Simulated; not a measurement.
# Timings for ScGa2: PBE and r²SCAN

The system is a crystal of composition ScGa2. A run at the r²SCAN level (6 atoms, 12×12×6 k mesh) needed 65 s, on 1 thread of an Intel Xeon at 2.7 GHz.

Starting cell: 6 atoms, space group P6_3/mmc, edges of 4.679, 4.679 and 5.810 Å, angles of 90°, 90° and 120°, 18.36 Å³ per atom. Relaxation of cell and atoms, computed with an electronic-structure code. Settings: plane waves to 420 eV with PAW; a 12×12×6 k mesh; no spin polarisation. PBE took 2.1 min on 1 thread of an Intel Xeon at 2.7 GHz. Result: relaxed volume 18.58 Å³/atom, no gap.

Another cell: 6 atoms, space group P6_3/mmc, edges of 4.749, 4.749 and 5.708 Å, angles of 90°, 90° and 120°, 18.58 Å³ per atom. Single point with forces and stress, run with an electronic-structure code. Settings: plane waves to 500 eV with PAW; a 12×12×6 k mesh; no spin polarisation. r²SCAN took 65 s on 1 thread of an Intel Xeon at 2.7 GHz. Result: no gap, pressure −2.1 GPa.

The r²SCAN run was launched with `dft run input.yaml --threads 1 --pin off --max-ram 2560MiB --backend cpu --events-out ev --progress --plain --runs-dir out`.

Times are wall-clock times, each measured once on a host shared with other jobs, which makes it rough. The times of the program are those of a development build of December 2026. Results belong to these settings; their convergence is not shown here.
